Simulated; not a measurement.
# The cost of calculations on CHAl2

CHAl2 has 4 atoms, and is taken here with a charge of +1 and with spin multiplicity 3, which need not be its ground state. A run at the CCSDT(Q)/cc-pVDZ level (55 basis functions) took 3.6 min, on 1 thread of an Intel Xeon at 2.5 GHz. Every run below took under five minutes.

Neighbour distances: Al–Al 2.65 Å, Al–C 1.94 Å, Al–H 1.83 to 1.90 Å. Single points, computed with an electronic-structure code. Settings: cc-pVDZ (55 functions). Hardware for each run: 1 thread of an Intel Xeon at 2.5 GHz.

| Method | Energy (hartree) | Correlation energy (hartree) | Wall time | Notes |
| --- | --- | --- | --- | --- |
| BLYP | −523.04788 | – | 23 s | unrestricted |
| PBE | −522.72047 | – | 22 s | unrestricted |
| r²SCAN | −522.96608 | – | 38 s | unrestricted |
| HF | −521.86048 | – | 28 s | unrestricted |
| B3LYP | −523.08354 | – | 11 s | unrestricted |
| PBE0 | −522.76557 | – | 25 s | unrestricted |
| ωB97M-V | −522.99844 | – | 51 s | unrestricted |
| B2PLYP | −522.76159 | – | 33 s | 11 frozen orbitals; unrestricted |
| MP2 | −521.98079 | −0.17632 | 17 s | 11 frozen orbitals; restricted open-shell; density fitting |
| RPA@PBE | −522.17314 | −0.37824 | 24 s | 11 frozen orbitals; unrestricted |
| CCSD(T) | −522.05197 | −0.19148 | 58 s | 11 frozen orbitals; unrestricted |
| CCSDT(Q) | −522.05844 | −0.19796 | 3.6 min | 11 frozen orbitals; unrestricted |

No ratio to PBE is drawn for the higher levels, because of different settings or searches for a lower state. ⟨S²⟩ of the unrestricted determinant reaches 3.03, against 2.00 for a pure spin state. CCSDT(Q) lies 6.47 millihartree below CCSD(T). The T1 diagnostic reaches 0.099, so coupled cluster is less dependable here than usual. A busy host probably lengthened the run of HF.

The CCSDT(Q) run was launched with `dft run in.yaml --threads 1 --pin off --events-out ev --progress --plain --max-ram 2393MiB`.

Times are wall-clock times, each measured once on a shared host, where other jobs can slow it. The times of the program are those of a development build of December 2026. Unless noted, its times include a search for a lower state from other starts. Results belong to these settings; their convergence is not shown here.
